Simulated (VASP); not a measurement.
# PbCl at 2 levels of theory: results, times and hardware

The system is a crystal of composition PbCl. A run at the r²SCAN level (4 atoms, 8×8×8 k mesh) took 7.9 min in VASP, with 1 MPI rank on an Intel Xeon. Every run below took under ten minutes.

Cell: 4 atoms, space group I4/mmm, edges of 4.648, 4.648 and 6.542 Å, angles of 69.2°, 69.2° and 90°, 30.55 Å³ per atom. Single points with forces and stress, run with VASP 6.6.1. Settings: no spin polarisation.

| Method | Basis | k mesh | Gap (eV) | Pressure (GPa) | Largest force (eV/Å) | Wall time | Hardware | Notes |
| --- | --- | --- | --- | --- | --- | --- | --- | --- |
| RPBE | PAW (Cl, Pb_d), 500 eV | 4×4×4 | none | 10.3 | 1.855 | 48 s | 1 MPI rank, Intel Xeon (Emerald Rapids) | also fields on a grid |
| r²SCAN | PAW (Cl, Pb_d), 550 eV | 8×8×8 | none | 7.7 | 1.654 | 7.9 min | 1 MPI rank, Intel Xeon |  |

No cost ratio is given, since the runs differ in hardware and settings. The forces show that the atoms are well away from equilibrium. The time of r²SCAN includes a first step with PBE, which took 2.4 min.

Each step of the r²SCAN run was launched with `mpirun -np 1 vasp_std > vasp.out`.

Each time is the wall time of a single run on a shared host, where other jobs can slow it. The results hold for the settings shown, and need not be converged.
